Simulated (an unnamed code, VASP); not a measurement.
# W2PdSi5: results and run times by method

The system is a crystal of composition W2PdSi5. A run at the r²SCAN level (8 atoms, 6×6×10 k mesh) needed 19 min in VASP, with 1 MPI rank on an AMD EPYC (Zen 5).

Starting cell: 8 atoms, space group Cmmm, edges of 3.958, 3.958 and 9.729 Å, angles of 90°, 90° and 92.8°, 19.03 Å³ per atom. Relaxation of cell and atoms, computed with the unnamed code. Settings: plane waves to 420 eV with PAW; a 4×4×2 k mesh; no spin polarisation; PBE. Result: relaxed volume 22.32 Å³/atom, no gap.

Another cell: 8 atoms, space group Cmmm, edges of 6.378, 6.378 and 3.156 Å, angles of 90°, 90° and 116.5°, 14.36 Å³ per atom. Single point with forces, stress and fields on a grid, run with VASP 6.6.1. Settings: plane waves to 550 eV with PAW (Pd, Si, W_sv); a 6×6×10 k mesh; no spin polarisation. r²SCAN took 19 min with 1 MPI rank on an AMD EPYC (Zen 5). Result: no gap, pressure −4.1 GPa, largest force 0.084 eV/Å.

The time of r²SCAN includes a first step with PBE, which took 4.8 min.

Each step of the r²SCAN run was launched with `mpirun -np 1 vasp_std > vasp.out`.

Times are wall-clock times, each measured once on a host shared with other jobs, which makes it rough. The unnamed code was a development build of December 2026. The results hold for the settings shown, and need not be converged.
